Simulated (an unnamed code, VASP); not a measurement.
# The cost of calculations on BeLu2Se4

The system is a crystal of composition BeLu2Se4. A relaxation of cell and atoms at the r²SCAN+rVV10 level (7 atoms, 4×4×6 k mesh) took 2.0 min in the unnamed code, on 4 threads of an Arm Neoverse V1.

Starting cell: 7 atoms, space group Cmmm, edges of 6.710, 6.710 and 3.739 Å, angles of 90°, 90° and 106.8°, 23.02 Å³ per atom. Relaxation of cell and atoms, run with the unnamed code. Further output: fields on a grid. Settings: plane waves to 500 eV with PAW; a 4×4×6 k mesh; no spin polarisation. r²SCAN+rVV10 took 2.0 min on 4 threads of an Arm Neoverse V1. Result: relaxed volume 23.41 Å³/atom, gap 0.04 eV.

The cell is the same as at the start above. Single point with forces, stress and fields on a grid, run with VASP 6.6.1. Settings: plane waves to 600 eV with PAW (Be, Lu, Se); a 4×4×6 k mesh; no spin polarisation; PBEsol. Result: no gap, pressure 0.4 GPa, largest force 0.008 eV/Å.

The r²SCAN+rVV10 run was launched with `dft run input.yaml --threads 4 --pin off --max-ram 4608MiB --backend cpu --events-out ev --progress --plain --runs-dir out`.

Each time is the wall time of a single run on a host shared with other jobs, which makes it rough. The unnamed code was a development build of December 2026, and later builds may differ in speed. Gaps are read on the k mesh, which can miss the band edges. Results belong to these settings; their convergence is not shown here.
